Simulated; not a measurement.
# Timings for AlSiNH5: PBE, CCSD(T) and more

AlSiNH5 has 8 atoms, and is taken here with a charge of +1 and with spin multiplicity 1. A run at the CCSD(T)/def2-TZVPP level (185 basis functions) finished in 24 s, on 2 threads of an Arm Neoverse V1. Every run below took under a minute.

Neighbour distances include: Al–Si 2.55 Å, Si–N 1.66 Å, Si–H 1.48 Å, Al–H 1.56 to 1.57 Å. Single points, run with an electronic-structure code. Settings: def2-TZVPP (185 functions). Hardware for each run: 2 threads of an Arm Neoverse V1.

| Method | Energy (hartree) | Correlation energy (hartree) | HOMO–LUMO gap (eV) | Wall time | Notes |
| --- | --- | --- | --- | --- | --- |
| PBE-D4 | −589.09901 | – | – | 1.8 s |  |
| r²SCAN-D4 | −589.36578 | – | – | 3.6 s |  |
| B3LYP-D4 | −589.51372 | – | – | 2.7 s |  |
| PBE0-D4 | −589.15383 | – | 5.28 | 2.5 s |  |
| ωB97M-V | −589.38664 | – | – | 8.0 s |  |
| CCSD(T) | −588.46312 | −0.44305 | – | 24 s | 11 frozen orbitals |

With matching settings and hardware, r²SCAN-D4 took about 2.0 times as long as PBE-D4, ωB97M-V about 4.5 times and CCSD(T) about 13 times.

The CCSD(T) run was launched with `dft run in.yaml --threads 2 --pin off --events-out ev --progress --plain --max-ram 4352MiB`.

Each time is the wall time of a single run on a host shared with other jobs, which makes it rough. The program was a development build of December 2026, and later builds may differ in speed. Unless noted, its times include a search for a lower state from other starts. The results hold for the settings shown, and need not be converged.
